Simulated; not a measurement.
The cost of calculations on C2H8FInSe

C2H8FInSe (SMILES [CH3][In-]([CH3])([F])[SeH2+]) has 13 atoms, and is taken here as neutral and with spin multiplicity 1. A run at the CCSD(T)/def2-SVP level (140 basis functions) finished in 38 s, on 4 threads of an Arm Neoverse V1.

Neighbour distances include: In–Se 2.99 Å, In–F 2.03 Å, In–C 2.14 Å, Se–H 1.47 to 1.49 Å. Single points, computed with an electronic-structure code. Settings: core potential. Each run used 4 threads of an Arm Neoverse V1.

Method     Basis                       Energy (hartree)  Correlation energy (hartree)  HOMO–LUMO gap (eV)  Dipole (D)  Wall time  Notes
LDA        def2-TZVPP (303 functions)  −2767.51093       –                             5.07                –           2.1 s
revPBE-D4  def2-TZVPP (303 functions)  −2772.48907       –                             5.02                –           3.4 s
B97M-V     def2-TZVPP (303 functions)  −2772.20260       –                             5.46                –           17 s
r²SCAN-D4  def2-TZVPP (303 functions)  −2772.64472       –                             5.54                2.83        8.5 s      also forces
BHLYP-D4   def2-TZVPP (303 functions)  −2772.49789       –                             8.97                –           6.5 s
HSE06-D4   def2-TZVPP (303 functions)  −2772.18905       –                             6.33                –           6.5 s
PBE0-D4    def2-TZVPP (303 functions)  −2772.19760       –                             7.10                –           6.0 s
B2PLYP     def2-TZVPP (303 functions)  −2771.94600       –                             –                   –           12 s       16 frozen orbitals
MP2        def2-TZVPP (303 functions)  −2770.19487       −1.20824                      –                   –           8.5 s      16 frozen orbitals
RPA@PBE    def2-TZVPP (303 functions)  −2770.78434       −1.87555                      –                   –           13 s       16 frozen orbitals
CCSD(T)    def2-SVP (140 functions)    −2769.36829       −0.90305                      –                   –           38 s       16 frozen orbitals

With matching settings and hardware, B2PLYP/def2-TZVPP took about 5.7 times as long as LDA/def2-TZVPP, MP2/def2-TZVPP about 4.0 times and RPA@PBE/def2-TZVPP about 5.9 times. No ratio to LDA/def2-TZVPP is drawn for r²SCAN-D4/def2-TZVPP or CCSD(T)/def2-SVP, since the runs differ in settings.

The CCSD(T)/def2-SVP run was launched with:
    dft run in.yaml --threads 4 --pin off --events-out ev --progress --plain --max-ram 11315MiB

Each time is the wall time of a single run on a host shared with other jobs, which makes it rough. The program was a development build of December 2026, and later builds may differ in speed. Unless noted, its times include a search for a lower state from other starts. The results hold for the settings shown, and need not be converged.
